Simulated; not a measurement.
# C5H6FN3: results and run times by method

C5H6FN3 (SMILES CN=Cc1cn[nH]c1F) has 15 atoms, and is taken here as neutral and with spin multiplicity 1. A run at the r²SCAN-D4/def2-SVP level (156 basis functions) finished in 2.4 s, on 4 threads of an Arm Neoverse V1.

Neighbour distances include: C–F 1.33 Å, N–N 1.34 Å, C–N 1.26 to 1.43 Å, C–C 1.39 to 1.46 Å. Single points, computed with an electronic-structure code. Hardware for each run: 4 threads of an Arm Neoverse V1.

| Method | Basis | Energy (hartree) | Wall time | Notes |
| --- | --- | --- | --- | --- |
| r²SCAN-D4 | def2-SVP (156 functions) | −457.60073 | 2.4 s | no search from other starts |
| HF | STO-3G (51 functions) | −449.69810 | 0.24 s |  |

No cost ratio is given, since the runs differ in settings.

The r²SCAN-D4/def2-SVP run was launched with `dft run input.yaml --threads 4 --pin off --max-ram 7830MiB --events-out events.jsonl --progress --plain --runs-dir runs`.

Times are wall-clock times, each measured once on a host shared with other jobs, which makes it rough. The times of the program are those of a development build of December 2026. Unless noted, its times include a search for a lower state from other starts. Results belong to these settings; their convergence is not shown here.
